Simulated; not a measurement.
# C2H2OSe at 2 levels of theory: results, times and hardware

C2H2OSe has 6 atoms, and is taken here with a charge of +1 and with spin multiplicity 2. A run at the ωB97X/def2-TZVP level (153 basis functions) finished in 13 s, on 2 threads of an Arm Neoverse V2. Every run below took under a minute.

Neighbour distances include: C–Se 1.94 to 2.02 Å, C–O 1.31 Å, C–C 1.28 Å, O–H 0.96 Å. Single point with forces, run with an electronic-structure code. Settings: def2-mTZVP (104 functions); unrestricted. CAM-B3LYP took 9.0 s on 2 threads of an Arm Neoverse V2. Result: energy −2553.90170 hartree.

Another geometry was used too. Neighbour distances include: C–Se 2.04 to 2.12 Å, C–O 1.38 Å, C–C 1.34 Å, O–H 1.01 Å. The geometry need not be a minimum. Single point with forces, run with an electronic-structure code. Settings: def2-TZVP (153 functions); unrestricted. ωB97X took 13 s on 2 threads of an Arm Neoverse V2. Result: energy −2553.83338 hartree.

The ωB97X/def2-TZVP run was launched with `dft run in.yaml --threads 2 --pin off --events-out ev --progress --plain --max-ram 4352MiB`.

Times are wall-clock times, each measured once on a host shared with other jobs, which makes it rough. The program was a development build of December 2026, and later builds may differ in speed. Unless noted, its times include a search for a lower state from other starts. Results belong to these settings; their convergence is not shown here.
